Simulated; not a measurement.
# Al48SiN46: results and run times by method

The system is a supercell of composition Al48SiN46 with a charge of +2 per cell. A run at the HSE06 level (95 atoms, 1×1×1 shifted k mesh) finished in 12 s, on one NVIDIA H100 GPU and 4 threads of an AMD EPYC 7R13 (Zen 3), building on an earlier run.

Cell: 95 atoms, edges of 10.842, 10.842 and 10.035 Å, angles of 90°, 90° and 120°, 10.75 Å³ per atom. Single points with forces, run with an electronic-structure code. Settings: a 1×1×1 shifted k mesh; no spin polarisation. Each run used one NVIDIA H100 GPU and 4 threads of an AMD EPYC 7R13 (Zen 3).

| Method | Basis | Gap (eV) | Largest force (eV/Å) | Wall time | Notes |
| --- | --- | --- | --- | --- | --- |
| PBE | PAW (an earlier set), 420 eV | 0.57 | 0.027 | 2.0 s | started from an earlier run |
| r²SCAN | PAW (an earlier set), 500 eV | 0.74 | 0.257 | 2.9 s |  |
| HSE06 | PAW (an earlier set), 420 eV | 1.36 | 0.329 | 12 s | started from an earlier run; also populations and analysis of states |

No ratio to PBE is drawn for r²SCAN or HSE06, since the runs differ in settings. From PBE to HSE06 the gap goes from 0.57 to 1.36 eV.

Times are wall-clock times, each measured once on a shared host, where other jobs can slow it. Other jobs may have used the GPU too. The program was a development build of December 2026, and later builds may differ in speed. Gaps lie between the cell's highest filled and lowest empty level on the k mesh. Results belong to these settings; their convergence is not shown here.
